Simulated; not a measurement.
# The cost of calculations on CHF3Li

CHF3Li has 6 atoms, and is taken here with a charge of +1 and with spin multiplicity 1. A run at the CCSD(T)/def2-TZVPPD level (196 basis functions) finished in 47 s, on 4 threads of an Arm Neoverse V2. Every run below took under a minute.

Neighbour distances: C–F 1.29 to 1.37 Å, Li–F 2.02 Å, C–H 1.09 Å. Single points, computed with an electronic-structure code. Each run used 4 threads of an Arm Neoverse V2.

| Method | Basis | Energy (hartree) | Correlation energy (hartree) | HOMO–LUMO gap (eV) | Wall time | Notes |
| --- | --- | --- | --- | --- | --- | --- |
| PBE-D4 | def2-TZVPPD (196 functions) | −345.35795 | – | – | 1.1 s |  |
| revPBE-D4 | def2-TZVPPD (196 functions) | −345.60028 | – | – | 1.1 s |  |
| B97M-V | def2-TZVPPD (196 functions) | −345.62540 | – | – | 4.1 s |  |
| r²SCAN-D4 | def2-TZVPPD (196 functions) | −345.56361 | – | – | 2.4 s |  |
| HF | STO-3G (26 functions) | −339.35025 | – | – | 0.10 s |  |
| B3LYP-D4 | def2-TZVPPD (196 functions) | −345.71622 | – | – | 1.6 s |  |
| PBE0-D4 | def2-TZVPPD (196 functions) | −345.36206 | – | 11.72 | 1.4 s |  |
| ωB97M-V | def2-TZVPPD (196 functions) | −345.61838 | – | – | 4.9 s |  |
| B2PLYP | def2-TZVPPD (196 functions) | −345.51596 | – | – | 2.9 s | 4 frozen orbitals |
| MP2 | def2-QZVPPD (329 functions) | −345.22835 | −1.02322 | – | 6.5 s | 4 frozen orbitals |
| CCSD(T) | def2-TZVPPD (196 functions) | −345.17441 | −0.98347 | – | 47 s | 4 frozen orbitals |

On like hardware and at like settings, ωB97M-V/def2-TZVPPD took about 4.4 times as long as PBE-D4/def2-TZVPPD, B2PLYP/def2-TZVPPD about 2.6 times and CCSD(T)/def2-TZVPPD about 43 times. No ratio to PBE-D4/def2-TZVPPD is drawn for MP2/def2-QZVPPD, since the runs differ in settings.

The CCSD(T)/def2-TZVPPD run was launched with `dft run in.yaml --threads 4 --pin off --events-out ev --progress --plain --max-ram 9574MiB`.

Times are wall-clock times, each measured once on a host shared with other jobs, which makes it rough. The times of the program are those of a development build of December 2026. Unless noted, its times include a search for a lower state from other starts. The results hold for the settings shown, and need not be converged.
